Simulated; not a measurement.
# Timings for CH2FSi: HF and r²SCAN

CH2FSi (SMILES F.[C][SiH]) has 5 atoms, and is taken here as neutral and with spin multiplicity 2. A run at the r²SCAN-D4/def2-SVP level (56 basis functions) took 8.4 s, on 1 thread of an Intel Xeon at 2.5 GHz (Skylake/Cascade Lake).

Neighbour distances: Si–C 1.71 Å, Si–H 1.46 Å, F–H 1.01 Å. No bond of normal length joins CHSi and HF, which come within 1.52 Å. Single points, computed with an electronic-structure code. Settings: unrestricted. Each one ran with 1 thread of an Intel Xeon at 2.5 GHz (Skylake/Cascade Lake).

| Method | Basis | Energy (hartree) | Wall time | Notes |
| --- | --- | --- | --- | --- |
| r²SCAN-D4 | def2-SVP (56 functions) | −428.09188 | 8.4 s | no search from other starts |
| HF | STO-3G (21 functions) | −421.86829 | 2.1 s |  |

No cost ratio is given, since the runs differ in settings. ⟨S²⟩ of the unrestricted determinant reaches 2.26, against 0.75 for a pure spin state.

The r²SCAN-D4/def2-SVP run was launched with `dft run input.yaml --threads 1 --pin off --max-ram 2610MiB --events-out events.jsonl --progress --plain --runs-dir runs`.

Each time is the wall time of a single run on a shared host, where other jobs can slow it. The program was a development build of December 2026, and later builds may differ in speed. Unless noted, its times include a search for a lower state from other starts. Results belong to these settings; their convergence is not shown here.
